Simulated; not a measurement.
# What r²SCAN and B97 cost for C2H2AlF5O

C2H2AlF5O has 11 atoms, and is taken here as neutral and with spin multiplicity 3, which need not be its ground state. A run at the B97/def2-SVP level (140 basis functions) finished in 18 s, on 2 threads of an AMD EPYC 7R13 (Zen 3). Every run below took under a minute.

Neighbour distances include: Al–F 1.64 to 2.03 Å, Al–O 1.72 Å, C–F 1.31 to 1.43 Å, C–O 1.38 Å. Single points with forces, computed with an electronic-structure code. Settings: unrestricted.

| Method | Basis | Energy (hartree) | Dipole (D) | Wall time | Hardware | Notes |
| --- | --- | --- | --- | --- | --- | --- |
| r²SCAN | def2-TZVP (297 functions) | −894.25223 | 6.09 | 20 s | 1 × NVIDIA H100 + 2 threads, AMD EPYC 7R13 (Zen 3) | no search from other starts |
| B97 | def2-SVP (140 functions) | −893.39618 | 6.12 | 18 s | 2 threads, AMD EPYC 7R13 (Zen 3) |  |

No ratio is drawn from the two times, since the runs differ in hardware and settings.

The B97/def2-SVP run was launched with `dft run in.yaml --threads 2 --pin off --events-out ev --progress --plain --max-ram 32768MiB --backend cpu`.

Each time is the wall time of a single run on a shared host, where other jobs can slow it. Other jobs may have used the GPU too. The program was a development build of December 2026, and later builds may differ in speed. Unless noted, its times include a search for a lower state from other starts. The results hold for the settings shown, and need not be converged.
